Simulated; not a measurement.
# Al4Sb3 at 6 levels of theory: results, times and hardware

Al4Sb3 has 7 atoms, and is taken here with a charge of +1 and with spin multiplicity 1. A run at the CCSD(T)/def2-SVP level (150 basis functions) needed 38 s, on 4 threads of an Arm Neoverse V2, building on an earlier run. Every run below took under a minute.

Neighbour distances: Al–Sb 2.53 to 2.94 Å, Al–Al 2.53 to 2.76 Å. Single points, run with an electronic-structure code. Settings: no search from other starts; core potential; started from an earlier run. Each run used 4 threads of an Arm Neoverse V2.
- PBE-D4 (def2-TZVP, 298 functions; also forces): 6.0 s; energy −1689.91401 hartree, HOMO–LUMO gap 0.96 eV
- revPBE-D4 (def2-TZVP, 298 functions): 5.5 s; energy −1690.39776 hartree, HOMO–LUMO gap 0.96 eV
- r²SCAN-D4 (def2-TZVP, 298 functions): 11 s; energy −1690.60714 hartree, HOMO–LUMO gap 1.10 eV
- PBE0-D4 (def2-TZVP, 298 functions): 14 s; energy −1690.01199 hartree, HOMO–LUMO gap 2.13 eV
- ωB97M-V (def2-TZVP, 298 functions): 31 s; energy −1690.23110 hartree, HOMO–LUMO gap 5.31 eV
- CCSD(T) (def2-SVP, 150 functions; 32 frozen orbitals): 38 s; energy −1685.63402 hartree, correlation energy −0.63612 hartree

No ratio to PBE-D4/def2-TZVP is drawn for the higher levels, since the runs differ in settings.

The CCSD(T)/def2-SVP run was launched with `dft run in.yaml --threads 4 --pin off --events-out ev --progress --plain --max-ram 4787MiB`.

Times are wall-clock times, each measured once on a shared host, where other jobs can slow it. The program was a development build of December 2026, and later builds may differ in speed. Results belong to these settings; their convergence is not shown here.
